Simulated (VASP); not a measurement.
# BeCd2S3: results and run times by method

The system is a crystal of composition BeCd2S3. A run at the r²SCAN level (12 atoms, 4×4×4 k mesh) needed 19 min in VASP, with 4 MPI ranks on an Intel Xeon Platinum 8175M (Skylake).

Cell: 12 atoms, space group Cmc2_1, edges of 6.830, 6.830 and 6.362 Å, angles of 90°, 90° and 60.1°, 21.44 Å³ per atom. Single points with forces and stress, run with VASP 6.6.1. Settings: plane waves to 520 eV with PAW (Be, Cd, S); a 4×4×4 k mesh; no spin polarisation.

| Method | Gap (eV) | Pressure (GPa) | Largest force (eV/Å) | Wall time | Hardware | Notes |
| --- | --- | --- | --- | --- | --- | --- |
| PBE | 1.96 | 0.0 | 0.009 | 9.3 min | 2 MPI ranks, Intel Xeon Platinum 8488C (Sapphire Rapids) | also bands on a path |
| PBEsol | 1.83 | −2.8 | 0.152 | 2.1 min | 2 MPI ranks, Intel Xeon Platinum 8488C (Sapphire Rapids) |  |
| r²SCAN | 2.43 | −1.2 | 0.119 | 19 min | 4 MPI ranks, Intel Xeon Platinum 8175M (Skylake) |  |

No ratio to PBE is drawn for r²SCAN, since the runs differ in hardware and settings. The gap is 0.47 eV wider with r²SCAN than with PBE.

The r²SCAN run was launched with `mpirun -np 4 vasp_std > vasp.out`.

Each time is the wall time of a single run on a host shared with other jobs, which makes it rough. Gaps are read on the k mesh, which can miss the band edges. Results belong to these settings; their convergence is not shown here.
